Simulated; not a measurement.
# CH3GeI at 2 levels of theory: results, times and hardware

CH3GeI has 6 atoms, and is taken here as neutral and with spin multiplicity 1. A run at the r²SCAN-D4/def2-SVP level (87 basis functions) finished in 2.7 s, on 1 thread of an Arm Neoverse V1.

Neighbour distances: Ge–C 1.83 Å, I–H 1.67 Å, C–H 1.09 Å. No bond of normal length joins CH2Ge and HI, which come within 1.80 Å. Single points, computed with an electronic-structure code. Each one ran with 1 thread of an Arm Neoverse V1.

| Method | Basis | Energy (hartree) | Wall time | Notes |
| --- | --- | --- | --- | --- |
| r²SCAN-D4 | def2-SVP (87 functions) | −2414.33080 | 2.7 s | no search from other starts; core potential |
| HF | STO-3G (53 functions) | −8941.45070 | 0.68 s |  |

No ratio is drawn from the two times, since the runs differ in settings.

The r²SCAN-D4/def2-SVP run was launched with `dft run input.yaml --threads 1 --pin off --max-ram 2610MiB --events-out events.jsonl --progress --plain --runs-dir runs`.

Each time is the wall time of a single run on a host shared with other jobs, which makes it rough. The times of the program are those of a development build of December 2026. Unless noted, its times include a search for a lower state from other starts. Results belong to these settings; their convergence is not shown here.
